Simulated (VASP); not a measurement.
# Sc2GaN3: results and run times by method

The system is a crystal of composition Sc2GaN3. A run at the r²SCAN level (6 atoms, 16×16×16 k mesh) finished in 2.5 h in VASP, with 1 MPI rank on an Intel Xeon (Emerald Rapids).

Cell: 6 atoms, space group I4/mmm, edges of 7.001 Å, angles of 154°, 154° and 37.2°, 11.01 Å³ per atom. Single points with forces and stress, computed with VASP 6.6.1. Settings: a 16×16×16 k mesh; no spin polarisation.
- PBE (plane waves to 600 eV with PAW (Ga_d, N, Sc_sv); also fields on a grid): 47 min with 1 MPI rank on an AMD EPYC (Zen 5); gap 0.46 eV, pressure 0.8 GPa, largest force 0.022 eV/Å
- r²SCAN (plane waves to 660 eV with PAW (Ga_d, N, Sc_sv)): 2.5 h with 1 MPI rank on an Intel Xeon (Emerald Rapids); gap 0.86 eV, pressure −2.3 GPa, largest force 0.155 eV/Å

No ratio is drawn from the two times, since the runs differ in hardware and settings. The time of r²SCAN includes a first step with PBE, which took 41 min.

Each step of the r²SCAN run was launched with `mpirun -np 1 vasp_std > vasp.out`.

Times are wall-clock times, each measured once on a host shared with other jobs, which makes it rough. Gaps are read on the k mesh, which can miss the band edges. Results belong to these settings; their convergence is not shown here.
